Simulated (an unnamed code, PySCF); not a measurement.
CH13Si4 at 10 levels of theory: results, times and hardware

CH13Si4 has 18 atoms, and is taken here as neutral and with spin multiplicity 2. A run at the MP2/def2-TZVPP level (381 basis functions) finished in PySCF, on 4 threads of an Intel Xeon 6975P-C (Granite Rapids).

Neighbour distances: Si–Si 2.34 Å, Si–H 1.49 to 1.56 Å, C–H 1.09 Å. No bond of normal length joins Si4H10 and CH3, which come within 1.80 Å. The geometry comes from a search for a transition state. Single points, run with the unnamed code. Settings: unrestricted. Each one ran with 8 threads of an Intel Xeon at 2.5 GHz (Skylake/Cascade Lake).

Method     Basis                     Energy (hartree)  Dipole (D)  Wall time  Notes
LDA        def2-TZVPP                −1198.71613       0.57        6.5 s      also forces
PBE-D4     def2-TZVPP                −1203.18833       0.74        9.1 s      also forces
B97M-V     def2-TZVPP                −1203.56252       0.98        34 s       also forces
r²SCAN-D4  def2-TZVPP                −1203.72317       0.85        18 s       also forces
B3LYP-D4   def2-TZVPP                −1203.97952       0.74        24 s       also forces
PBE0-D4    def2-TZVPP                −1203.31909       0.80        25 s       also forces
ωB97M-V    def2-TZVPP                −1203.69279       0.77        48 s       also forces
B2PLYP     def2-TZVPP                −1203.30833       –           27 s
MP2        def2-TZVPP                −1201.82440       –           17 s
CCSD(T)    def2-SVP (130 functions)  −1201.36257       –           53 s

No ratio to PBE-D4/def2-TZVPP is drawn for the higher levels, because of different settings or searches for a lower state.

Another geometry was used too. Neighbour distances: Si–Si 2.33 Å, Si–H 1.49 to 1.50 Å, C–H 1.10 Å. No bond of normal length joins Si4H9 and CH4, which come within 2.97 Å. The geometry comes from a search for a transition state. Single points, run with PySCF 2.14.0. Settings: unrestricted; density fitting. Each one ran with 4 threads of an Intel Xeon 6975P-C (Granite Rapids).

Method     Basis                       Energy (hartree)  Correlation energy (hartree)  Dipole (D)  Notes
PBE-D4     def2-TZVPP (381 functions)  −1203.23233       –                             0.10
r²SCAN-D4  def2-TZVPP (381 functions)  −1203.76614       –                             0.13
ωB97M-V    def2-TZVPP (381 functions)  −1203.73952       –                             0.22
B2PLYP     def2-TZVPP (381 functions)  −1203.35443       –                             –           21 frozen orbitals
MP2        def2-TZVPP (381 functions)  −1201.87414       −0.68939                      –           21 frozen orbitals
CCSD(T)    def2-SVP (151 functions)    −1201.41227       −0.67977                      –           21 frozen orbitals

The MP2/def2-TZVPP (PySCF) run was launched with:
    python input.py

Each time is the wall time of a single run on a host shared with other jobs, which makes it rough. The unnamed code was a development build of December 2026, and later builds may differ in speed. Unless noted, its times include a search for a lower state from other starts. Results belong to these settings; their convergence is not shown here.
